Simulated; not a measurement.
Be4O3 at 7 levels of theory: results, times and hardware

Be4O3 has 7 atoms, and is taken here as neutral and with spin multiplicity 1. A run at the CCSD(T)/def2-TZVPP level (169 basis functions) needed 56 s, on 4 threads of an Arm Neoverse V2, building on an earlier run.

Neighbour distances: Be–O 1.35 to 1.57 Å, Be–Be 2.09 to 2.40 Å. Single points, run with an electronic-structure code. Settings: no search from other starts; started from an earlier run. Each one ran with 4 threads of an Arm Neoverse V2.

Method     Basis                       Energy (hartree)  Correlation energy (hartree)  HOMO–LUMO gap (eV)  Dipole (D)  Wall time  Notes
PBE-D4     def2-TZVP (169 functions)   −284.57187        –                             –                   3.35        1.4 s      also forces
r²SCAN-D4  def2-TZVP (169 functions)   −284.77286        –                             –                   –           3.0 s
HSE06-D4   def2-TZVP (169 functions)   −284.55096        –                             –                   –           1.9 s
PBE0-D4    def2-TZVP (169 functions)   −284.56411        –                             0.47                –           2.0 s
ωB97M-V    def2-TZVP (169 functions)   −284.83339        –                             2.59                –           6.5 s
MP2        def2-TZVP (169 functions)   −284.36067        −0.98538                      –                   –           1.3 s      3 frozen orbitals
CCSD(T)    def2-TZVPP (169 functions)  −284.41015        −1.03486                      –                   –           56 s       3 frozen orbitals

No ratio to PBE-D4/def2-TZVP is drawn for the higher levels, since the runs differ in settings.

The CCSD(T)/def2-TZVPP run was launched with:
    dft run in.yaml --threads 4 --pin off --events-out ev --progress --plain --max-ram 4787MiB

Times are wall-clock times, each measured once on a shared host, where other jobs can slow it. The program was a development build of December 2026, and later builds may differ in speed. The results hold for the settings shown, and need not be converged.
